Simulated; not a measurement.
# K3AlH6 at 2 levels of theory: results, times and hardware

The system is a crystal of composition K3AlH6. A run at the r²SCAN level (20 atoms, 6×5×4 k mesh) finished in 48 s, on 1 thread of an Intel Xeon 6975P-C (Granite Rapids). Every run below took under a minute.

Cell: 20 atoms, space group P2_1/c, edges of 5.975, 6.012 and 10.327 Å, angles of 90°, 124.8° and 90°, 15.23 Å³ per atom. Single points with forces and stress, computed with an electronic-structure code. Settings: no spin polarisation.
- PBE (plane waves to 420 eV with PAW; 4×4×2 mesh): 11 s on 1 thread of an Arm Neoverse V2; gap 2.98 eV, pressure 0.8 GPa, largest force 0.083 eV/Å
- r²SCAN (plane waves to 500 eV with PAW; 6×5×4 mesh; also populations and field gradients): 48 s on 1 thread of an Intel Xeon 6975P-C (Granite Rapids); gap 3.55 eV, pressure 0.0 GPa, largest force 0.026 eV/Å

No cost ratio is given, since the runs differ in hardware and settings.

The r²SCAN run was launched with `dft run input.yaml --threads 1 --pin off --max-ram 2560MiB --backend cpu --events-out ev --progress --plain --runs-dir out`.

Each time is the wall time of a single run on a shared host, where other jobs can slow it. The program was a development build of December 2026, and later builds may differ in speed. Gaps are read on the k mesh, which can miss the band edges. Results belong to these settings; their convergence is not shown here.
